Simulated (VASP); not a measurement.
What PBEsol and r²SCAN cost for Rb2NaBiBr6

The system is a crystal of composition Rb2NaBiBr6. A run at the r²SCAN level (10 atoms, 4×4×4 k mesh) finished in 15 min in VASP, with 1 MPI rank on an AMD EPYC (Zen 5).

Cell: 10 atoms, space group Fm-3m, edges of 8.172 Å, angles of 60°, 38.59 Å³ per atom. Single points with forces and stress, computed with VASP 6.6.1. Settings: a 4×4×4 k mesh; no spin polarisation.

Method  Basis                                 Gap (eV)  Pressure (GPa)  Largest force (eV/Å)  Wall time  Hardware
PBEsol  PAW (Bi_d, Br, Na_pv, Rb_sv), 500 eV  2.98      −1.1            0.126                 3.1 min    1 MPI rank, Intel Xeon
r²SCAN  PAW (Bi_d, Br, Na_pv, Rb_sv), 550 eV  3.50      −0.8            0.035                 15 min     1 MPI rank, AMD EPYC (Zen 5)

No cost ratio is given, since the runs differ in hardware and settings. The time of r²SCAN includes a first step with PBE, which took 3.2 min.

Each step of the r²SCAN run was launched with:
    mpirun -np 1 vasp_std > vasp.out

Times are wall-clock times, each measured once on a shared host, where other jobs can slow it. Gaps are read on the k mesh, which can miss the band edges. Results belong to these settings; their convergence is not shown here.
